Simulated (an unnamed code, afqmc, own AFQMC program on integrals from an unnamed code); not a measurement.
# NaGe: results and run times by method

NaGe has 2 atoms, and is taken here with a charge of +1 and with spin multiplicity 3, which need not be its ground state. A run at the full CI/aug-cc-pVTZ level (109 basis functions) finished in 92 s in the unnamed code, on 1 thread of an Arm Neoverse V1.

Neighbour distances: Na–Ge 3.21 Å. The geometry need not be a minimum. Single points, computed with the unnamed code. Each run used 1 thread of an Arm Neoverse V1.

| Method | Basis | Energy (hartree) | Correlation energy (hartree) | Wall time | Notes |
| --- | --- | --- | --- | --- | --- |
| PBE | aug-cc-pVTZ (109 functions) | −2238.63338 | – | 14 s | unrestricted |
| revPBE | aug-cc-pVTZ (109 functions) | −2238.86955 | – | 12 s | unrestricted |
| r²SCAN | aug-cc-pVTZ (109 functions) | −2239.02406 | – | 28 s | unrestricted |
| HF | aug-cc-pVTZ (109 functions) | −2237.05504 | – | 8.5 s | unrestricted |
| B3LYP | aug-cc-pVTZ (109 functions) | −2239.12481 | – | 10 s | unrestricted |
| HSE06 | aug-cc-pVTZ (109 functions) | −2238.69903 | – | 9.5 s | unrestricted |
| PBE0 | aug-cc-pVTZ (109 functions) | −2238.70297 | – | 6.0 s | unrestricted |
| B2PLYP | aug-cc-pVTZ (109 functions) | −2238.54062 | – | 13 s | 19 frozen orbitals; unrestricted |
| MP2 | def2-SVP (47 functions) | −2236.72826 | −0.04111 | 1.3 s | 19 frozen orbitals; unrestricted |
| RPA@PBE | aug-cc-pVTZ (109 functions) | −2237.16300 | −0.12918 | 19 s | 19 frozen orbitals; unrestricted |
| MRCISD+Q(2,8) | def2-mTZVP (50 functions) | −2237.06238 | – | 12 s | frozen core; restricted open-shell |
| CCSD(T) | aug-cc-pVTZ (109 functions) | −2237.12208 | −0.06702 | 15 s | 19 frozen orbitals; unrestricted |
| CCSDT(Q) | aug-cc-pVTZ (109 functions) | −2237.12267 | −0.06761 | 96 s | 19 frozen orbitals; unrestricted |
| full CI | aug-cc-pVTZ (109 functions) | −2237.12228 | – | 92 s | 19 frozen orbitals; restricted open-shell |

No ratio to PBE/aug-cc-pVTZ is drawn for the higher levels, because of different settings or searches for a lower state. CCSDT(Q)/aug-cc-pVTZ lies 0.59 millihartree below CCSD(T)/aug-cc-pVTZ.

The geometry is the same as above. Single point, run with afqmc (an in-house AFQMC program). Settings: cc-pVDZ (45 functions); unrestricted; 4 correlated electrons; integrals made beforehand. AFQMC/CISD (phaseless, with the CISD trial state; statistical error 0.04 millihartree) result: energy −2237.03664 hartree.

The full CI/aug-cc-pVTZ run was launched with `dft run in.yaml --threads 1 --pin off --events-out ev --progress --plain --max-ram 2393MiB`.

Each time is the wall time of a single run on a shared host, where other jobs can slow it. The unnamed code was a development build of December 2026, and later builds may differ in speed. Unless noted, its times include a search for a lower state from other starts. The results hold for the settings shown, and need not be converged.
